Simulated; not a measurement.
# C2H6F2Si2: results and run times by method

C2H6F2Si2 has 12 atoms, and is taken here as neutral and with spin multiplicity 1. A run at the CCSD(T)/def2-TZVPP level (292 basis functions) finished in 8.1 s, on one NVIDIA H100 GPU and 2 threads of an AMD EPYC 7R13 (Zen 3). Every run below took under a minute.

Neighbour distances include: Si–Si 2.58 Å, Si–F 1.60 Å, Si–C 1.88 Å, Si–H 1.48 Å. Single points, computed with an electronic-structure code. Each run used one NVIDIA H100 GPU and 2 threads of an AMD EPYC 7R13 (Zen 3).

| Method | Basis | Energy (hartree) | Correlation energy (hartree) | HOMO–LUMO gap (eV) | Dipole (D) | Wall time | Notes |
| --- | --- | --- | --- | --- | --- | --- | --- |
| PBE-D4 | def2-TZVPP (292 functions) | −858.19204 | – | 5.87 | 0.75 | 3.0 s | also forces |
| r²SCAN-D4 | def2-TZVPP (292 functions) | −858.60996 | – | 6.51 | 0.77 | 3.2 s | also forces |
| B3LYP-D4 | def2-TZVPP (292 functions) | −858.84656 | – | 7.68 | 0.77 | 3.3 s | also forces |
| PBE0-D4 | def2-TZVPP (292 functions) | −858.26418 | – | 8.05 | – | 3.1 s |  |
| ωB97X-V | def2-TZVPP (292 functions) | −858.60830 | – | 12.50 | – | 4.1 s |  |
| B2PLYP | def2-TZVPP (292 functions) | −858.36756 | – | – | – | 3.8 s | 14 frozen orbitals |
| MP2 | def2-QZVPP (548 functions) | −857.46391 | −1.16363 | – | – | 10 s | 14 frozen orbitals |
| CCSD(T) | def2-TZVPP (292 functions) | −857.42241 | −1.15364 | – | – | 8.1 s | 14 frozen orbitals |

No ratio to PBE-D4/def2-TZVPP is drawn for the higher levels, because of different settings or a GPU on a shared host. A busy host probably lengthened several of these runs.

The CCSD(T)/def2-TZVPP run was launched with `dft run in.yaml --threads 2 --pin off --events-out ev --progress --plain --max-ram 22528MiB --backend cuda --devices 0, --max-vram 18GiB`.

Each time is the wall time of a single run on a shared host, where other jobs can slow it. Other jobs may have used the GPU too. The program was a development build of December 2026, and later builds may differ in speed. Unless noted, its times include a search for a lower state from other starts. The results hold for the settings shown, and need not be converged.
